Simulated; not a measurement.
# The cost of calculations on CH20Si10

CH20Si10 has 31 atoms, and is taken here as neutral and with spin multiplicity 1. A run at the RPA@PBE/def2-SVP level (294 basis functions) needed 7.0 s, on 4 threads of an AMD EPYC 9R45 (Zen 5), building on an earlier run. Every run below took under a minute.

Neighbour distances: Si–Si 2.35 to 2.36 Å, Si–C 1.90 Å, Si–H 1.51 Å, C–H 1.11 Å. Single points, computed with an electronic-structure code. Settings: no search from other starts. Each run used 4 threads of an AMD EPYC 9R45 (Zen 5).

| Method | Basis | Energy (hartree) | Correlation energy (hartree) | HOMO–LUMO gap (eV) | Wall time | Notes |
| --- | --- | --- | --- | --- | --- | --- |
| PBE-D4 | def2-SVP (294 functions) | −2942.65234 | – | 4.58 | 3.0 s | started from an earlier run |
| r²SCAN-D4 | def2-TZVP (521 functions) | −2944.95338 | – | 4.76 | 11 s | started from an earlier run |
| HF | STO-3G (115 functions) | −2905.28037 | – | 15.06 | 0.65 s |  |
| PBE0-D4 | def2-SVP (294 functions) | −2942.96725 | – | 6.25 | 6.0 s | started from an earlier run |
| MP2 | def2-SVP (294 functions) | −2939.06682 | −1.13090 | – | 6.5 s | 51 frozen orbitals; started from an earlier run |
| RPA@PBE | def2-SVP (294 functions) | −2939.98989 | −2.17814 | – | 7.0 s | 51 frozen orbitals; started from an earlier run |

No ratio to PBE-D4/def2-SVP is drawn for the higher levels, because of different settings or a start from an earlier run.

The RPA@PBE/def2-SVP run was launched with `dft run in.yaml --threads 4 --pin off --events-out ev --progress --plain --max-ram 6963MiB`.

Times are wall-clock times, each measured once on a shared host, where other jobs can slow it. The times of the program are those of a development build of December 2026. The results hold for the settings shown, and need not be converged.
